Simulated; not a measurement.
# How long does PBE0 take for EuYO2?

The system is a crystal of composition EuYO2. A run at the PBE0-D4 level (4 atoms, 6×6×6 k mesh) needed 2.4 min, on 4 threads of an Arm Neoverse V1, building on an earlier run.

Starting cell: 4 atoms, space group R-3m, edges of 6.224 Å, angles of 32.2°, 15.24 Å³ per atom. Relaxations at fixed volume, computed with an electronic-structure code. Further output: populations. Settings: an 8×8×8 k mesh; spin-polarised; started from an earlier run. Hardware for each run: 4 threads of an Arm Neoverse V1.

| Method | Basis | Gap (eV) | Net moment (μB) | Wall time | Notes |
| --- | --- | --- | --- | --- | --- |
| RPBE-D4+U | PAW, 420 eV | none | 7.64 | 22 s | U = 6 eV on Eu |
| r²SCAN+U | PAW, 500 eV | none | 7.66 | 64 s | U = 4 eV on Eu |

No ratio is drawn from the two times, since the runs differ in settings.

The cell is the same as at the start above. Single points with forces, stress, populations and fields on a grid, run with an electronic-structure code. Settings: plane waves to 420 eV with PAW; a 6×6×6 k mesh; spin-polarised. Each one ran with 4 threads of an Arm Neoverse V1.

| Method | Gap (eV) | Pressure (GPa) | Largest force (eV/Å) | Net moment (μB) | Wall time | Notes |
| --- | --- | --- | --- | --- | --- | --- |
| PBE | none | 0.7 | 0.184 | 7.31 | 4.1 s |  |
| PBE0-D4 | none | −3.1 | 0.206 | 7.33 | 2.4 min | started from an earlier run; also DOS |

No cost ratio is given, since the runs differ in settings.

The PBE0-D4 run was launched with `dft run input.yaml --threads 4 --pin off --max-ram 6144MiB --backend cpu --events-out ev --progress --plain --runs-dir out`.

Each time is the wall time of a single run on a shared host, where other jobs can slow it. The program was a development build of December 2026, and later builds may differ in speed. With spin, its times can include a search for a lower state. The results hold for the settings shown, and need not be converged.
